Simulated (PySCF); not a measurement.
# What OLYP and CAM-B3LYP cost for C10H10F2GeSi3

C10H10F2GeSi3 (SMILES C[SiH]1C#[C][GeH2][C]#C[SiH](C)C#C[Si](F)(F)C#C1) has 26 atoms, and is taken here as neutral and with spin multiplicity 1. A run at the CAM-B3LYP/6-31G* level (274 basis functions) finished in 72 s in PySCF, on 1 thread of an Arm Neoverse V1. Every run below took under five minutes.

Neighbour distances include: Ge–C 1.90 Å, Si–F 1.58 Å, Si–C 1.84 to 1.90 Å, C–C 1.23 Å. Single points, run with PySCF 2.14.0 (with in-house routines). Settings: 6-31G* (274 functions); density fitting. Each run used 1 thread of an Arm Neoverse V1.
- OLYP: 1.8 min; energy −3532.24870 hartree, HOMO–LUMO gap 4.23 eV, dipole 2.68 D
- CAM-B3LYP: 72 s; energy −3531.73370 hartree, HOMO–LUMO gap 8.62 eV, dipole 2.84 D

At the same numerical settings on the same kind of machine, CAM-B3LYP took about 0.66 times as long as OLYP. A ratio under one can come from fewer iterations or a quieter host.

Times are wall-clock times, each measured once on a host shared with other jobs, which makes it rough. The results hold for the settings shown, and need not be converged.
